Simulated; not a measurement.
# C4H3F3 at 2 levels of theory: results, times and hardware

C4H3F3 has 10 atoms, and is taken here with a charge of +1 and with spin multiplicity 2. A run at the r²SCANh-D3(BJ)-ATM/ANO-RCC-VTZP level (252 basis functions) needed 19 s, on 4 threads of an Arm Neoverse V1.

Neighbour distances: C–F 1.33 to 1.34 Å, C–C 1.33 to 1.44 Å, C–H 1.08 Å. Single points, computed with an electronic-structure code. Settings: unrestricted. Hardware for each run: 4 threads of an Arm Neoverse V1.
- B97M-V (def2-TZVPD, 295 functions; also forces): 24 s; energy −453.46100 hartree
- r²SCANh-D3(BJ)-ATM (ANO-RCC-VTZP, 252 functions): 19 s; energy −453.66492 hartree

No cost ratio is given, since the runs differ in settings.

The r²SCANh-D3(BJ)-ATM/ANO-RCC-VTZP run was launched with `dft run in.yaml --threads 4 --pin off --events-out ev --progress --plain --max-ram 10444MiB`.

Each time is the wall time of a single run on a host shared with other jobs, which makes it rough. The program was a development build of December 2026, and later builds may differ in speed. Unless noted, its times include a search for a lower state from other starts. Results belong to these settings; their convergence is not shown here.
